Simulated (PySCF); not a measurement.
# C7H8ClN at 2 levels of theory: results, times and hardware

C7H8ClN (SMILES CCC=CC(Cl)=CC#N) has 17 atoms, and is taken here as neutral and with spin multiplicity 1. A TDDFT calculation at the PBE0/def2-SVPD level (251 basis functions) took 50 s in PySCF, on 1 thread of an Arm Neoverse V2. Every run below took under a minute.

Neighbour distances: C–Cl 1.73 Å, C–N 1.15 Å, C–C 1.33 to 1.53 Å, C–H 1.08 to 1.10 Å. TDDFT calculations with polarisability, computed with PySCF 2.14.0 (with in-house routines). Settings: density fitting. Each run used 1 thread of an Arm Neoverse V2.

| Method | Basis | Lowest singlet excitation (eV) | HOMO–LUMO gap (eV) | Wall time | Notes |
| --- | --- | --- | --- | --- | --- |
| KT2 | def2-SVP (170 functions) | 4.48 | 3.38 | 28 s | 3 singlets |
| PBE0 | def2-SVPD (251 functions) | 4.74 | 5.18 | 50 s | 6 singlets and 2 triplets; also fields on a grid |

No cost ratio is given, since the runs differ in settings.

Each time is the wall time of a single run on a shared host, where other jobs can slow it. Results belong to these settings; their convergence is not shown here.
